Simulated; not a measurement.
# How long does r²SCAN take for SnGeH4O?

SnGeH4O (SMILES [OH+]1[GeH-][SnH2]1) has 7 atoms, and is taken here as neutral and with spin multiplicity 1. A run at the r²SCAN-D4/def2-SVP level (92 basis functions) needed 1.6 s, on 2 threads of an Intel Xeon Platinum 8259CL (Cascade Lake). Every run below took under ten seconds.

Neighbour distances include: Sn–Ge 3.06 Å, Sn–O 2.46 Å, Ge–O 1.87 Å, Sn–H 1.85 to 1.99 Å. Single points, computed with an electronic-structure code. Hardware for each run: 2 threads of an Intel Xeon Platinum 8259CL (Cascade Lake).

| Method | Basis | Energy (hartree) | HOMO–LUMO gap (eV) | Wall time | Notes |
| --- | --- | --- | --- | --- | --- |
| r²SCAN-D4 | def2-SVP (92 functions) | −2368.62268 | 3.08 | 1.6 s | no search from other starts; core potential |
| HF | STO-3G (54 functions) | −8091.10119 | – | 0.75 s |  |

No cost ratio is given, since the runs differ in settings.

The r²SCAN-D4/def2-SVP run was launched with `dft run input.yaml --threads 2 --pin off --max-ram 4350MiB --events-out events.jsonl --progress --plain --runs-dir runs`.

Times are wall-clock times, each measured once on a host shared with other jobs, which makes it rough. The program was a development build of December 2026, and later builds may differ in speed. Unless noted, its times include a search for a lower state from other starts. The results hold for the settings shown, and need not be converged.
